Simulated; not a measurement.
# The cost of calculations on C2F2LiO

C2F2LiO has 6 atoms, and is taken here as neutral and with spin multiplicity 2. A run at the r²SCAN-D4/def2-SVP level (79 basis functions) needed 5.1 s, on 1 thread of an Arm Neoverse V1.

Neighbour distances include: C–F 1.36 Å, C–O 1.16 Å, C–C 1.39 Å, Li–F 1.68 Å. Single points, run with an electronic-structure code. Settings: unrestricted. Each one ran with 1 thread of an Arm Neoverse V1.

| Method | Basis | Energy (hartree) | Wall time | Notes |
| --- | --- | --- | --- | --- |
| r²SCAN-D4 | def2-SVP (79 functions) | −358.15736 | 5.1 s | no search from other starts |
| HF | STO-3G (30 functions) | −351.98502 | 0.30 s |  |

No cost ratio is given, since the runs differ in settings.

The r²SCAN-D4/def2-SVP run was launched with `dft run input.yaml --threads 1 --pin off --max-ram 2610MiB --events-out events.jsonl --progress --plain --runs-dir runs`.

Each time is the wall time of a single run on a host shared with other jobs, which makes it rough. The program was a development build of December 2026, and later builds may differ in speed. Unless noted, its times include a search for a lower state from other starts. The results hold for the settings shown, and need not be converged.
